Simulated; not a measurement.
# Timings for C2H5FS: B97M-V and r²SCANh

C2H5FS has 9 atoms, and is taken here with a charge of +1 and with spin multiplicity 2. A run at the r²SCANh/cc-pVTZ-DK level (194 basis functions) finished in 12 s, on 2 threads of an Arm Neoverse V1. Every run below took under a minute.

Neighbour distances: C–S 1.78 to 1.80 Å, C–F 1.38 Å, C–H 1.09 Å. Single point, computed with an electronic-structure code. Settings: cc-pVTZ-DK (194 functions); unrestricted. r²SCANh took 12 s on 2 threads of an Arm Neoverse V1. Result: energy −578.06855 hartree.

Another geometry was used too. Neighbour distances: C–S 1.88 to 1.91 Å, C–F 1.33 Å, C–H 0.94 to 1.10 Å. No bond of normal length joins C2H4FS and H, which come within 1.34 Å. The geometry need not be a minimum. Single point, computed with an electronic-structure code. Settings: def2-mTZVPP (114 functions); unrestricted. B97M-V took 14 s on 2 threads of an Arm Neoverse V1. Result: energy −576.76336 hartree.

The r²SCANh/cc-pVTZ-DK run was launched with `dft run in.yaml --threads 2 --pin off --events-out ev --progress --plain --max-ram 4352MiB`.

Each time is the wall time of a single run on a shared host, where other jobs can slow it. The program was a development build of December 2026, and later builds may differ in speed. Unless noted, its times include a search for a lower state from other starts. The results hold for the settings shown, and need not be converged.
